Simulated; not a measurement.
# CHFINaSi at 2 levels of theory: results, times and hardware

CHFINaSi (SMILES F[Si]([Na])=CI) has 6 atoms, and is taken here as neutral and with spin multiplicity 1. A run at the r²SCAN-D4/def2-SVP level (92 basis functions) needed 4.2 s, on 1 thread of an Arm Neoverse V1.

Neighbour distances include: C–I 2.15 Å, Na–Si 2.69 Å, Si–F 1.67 Å, Si–C 1.76 Å. Single points, run with an electronic-structure code. Hardware for each run: 1 thread of an Arm Neoverse V1.

| Method | Basis | Energy (hartree) | Wall time | Notes |
| --- | --- | --- | --- | --- |
| r²SCAN-D4 | def2-SVP (92 functions) | −887.78606 | 4.2 s | no search from other starts; core potential |
| HF | STO-3G (56 functions) | −7432.08945 | 0.74 s |  |

No ratio is drawn from the two times, since the runs differ in settings.

The r²SCAN-D4/def2-SVP run was launched with `dft run input.yaml --threads 1 --pin off --max-ram 2610MiB --events-out events.jsonl --progress --plain --runs-dir runs`.

Times are wall-clock times, each measured once on a host shared with other jobs, which makes it rough. The program was a development build of December 2026, and later builds may differ in speed. Unless noted, its times include a search for a lower state from other starts. Results belong to these settings; their convergence is not shown here.
